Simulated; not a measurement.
# C5H9NO2: results and run times by method

C5H9NO2 (SMILES CN=C(O)C1COC1) has 17 atoms, and is taken here as neutral and with spin multiplicity 1. A run at the CCSD(T)/def2-SVP level (157 basis functions) took 87 s, on 2 threads of an Intel Xeon at 2.7 GHz.

Neighbour distances include: C–O 1.34 to 1.43 Å, C–N 1.26 to 1.43 Å, C–C 1.50 to 1.54 Å, O–H 0.97 Å. Single points, computed with an electronic-structure code. Each run used 2 threads of an Intel Xeon at 2.7 GHz.

| Method | Basis | Energy (hartree) | Correlation energy (hartree) | Wall time | Notes |
| --- | --- | --- | --- | --- | --- |
| MP2 | def2-TZVPP (374 functions) | −400.35592 | −1.50167 | 27 s | 8 frozen orbitals |
| CCSD(T) | def2-SVP (157 functions) | −399.70653 | −1.31365 | 87 s | 8 frozen orbitals |

No cost ratio is given, since the runs differ in settings.

Another geometry was used too. Neighbour distances include: C–O 1.36 to 1.43 Å, C–N 1.26 to 1.44 Å, C–C 1.49 to 1.54 Å, O–H 0.97 Å. Single point, computed with an electronic-structure code. Settings: def2-SVP (157 functions); no search from other starts. r²SCAN-D4 took 3.9 s on 2 threads of an Intel Xeon at 2.7 GHz. Result: energy −400.56828 hartree, HOMO–LUMO gap 5.36 eV.

The CCSD(T)/def2-SVP run was launched with `dft run input.yaml --threads 2 --pin off --max-ram 5220MiB --events-out events.jsonl --progress --plain --runs-dir runs`.

Times are wall-clock times, each measured once on a shared host, where other jobs can slow it. The program was a development build of December 2026, and later builds may differ in speed. Unless noted, its times include a search for a lower state from other starts. The results hold for the settings shown, and need not be converged.
